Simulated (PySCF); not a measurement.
# C3H6O3Si: results and run times by method

C3H6O3Si (SMILES C=CO[SiH2]C(=O)O) has 13 atoms, and is taken here as neutral and with spin multiplicity 1. An NMR calculation at the PBE0/pcSseg-1 level (156 basis functions) finished in 19 s in PySCF, on 1 thread of an Arm Neoverse V2. Every run below took under a minute.

Neighbour distances include: Si–O 1.62 Å, Si–C 1.93 Å, C–O 1.21 to 1.36 Å, C–C 1.32 Å. NMR calculations, run with PySCF 2.14.0 (with in-house routines). Settings: pcSseg-1 (156 functions); density fitting. Each run used 1 thread of an Arm Neoverse V2.
- BP86 (continuum solvent, chloroform): 11 s; mean C shielding 37.9 ppm, mean H shielding 25.83 ppm, HOMO–LUMO gap 4.15 eV
- PBE0 (also field gradients and fields on a grid): 19 s; mean C shielding 39.8 ppm, mean H shielding 26.03 ppm, HOMO–LUMO gap 6.25 eV

No ratio is drawn from the two times, since the runs differ in settings.

Each time is the wall time of a single run on a shared host, where other jobs can slow it. Results belong to these settings; their convergence is not shown here.
